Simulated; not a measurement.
Ti6CN8: results and run times by method

The system is a supercell of composition Ti6CN8. A run at the r²SCAN level (15 atoms, 4×4×4 k mesh) took 13 s, on 8 threads of an Arm Neoverse V2. Every run below took under a minute.

Cell: 15 atoms, edges of 6.006 Å, angles of 60°, 10.21 Å³ per atom. Single points with forces, run with an electronic-structure code. Settings: a 4×4×4 k mesh; no spin polarisation. Hardware for each run: 8 threads of an Arm Neoverse V2.

Method  Basis                         Gap (eV)  Largest force (eV/Å)  Wall time
LDA     PAW (an earlier set), 420 eV  none      0.486                 6.2 s
PBEsol  PAW (an earlier set), 420 eV  none      0.214                 5.8 s
r²SCAN  PAW (an earlier set), 500 eV  none      0.638                 13 s

No ratio to LDA is drawn for r²SCAN, since the runs differ in settings.

The r²SCAN run was launched with:
    dft run input.yaml --threads 8 --pin off --max-ram 19783MiB --backend cpu --events-out ev --progress --plain --runs-dir out

Each time is the wall time of a single run on a shared host, where other jobs can slow it. The program was a development build of December 2026, and later builds may differ in speed. The results hold for the settings shown, and need not be converged.
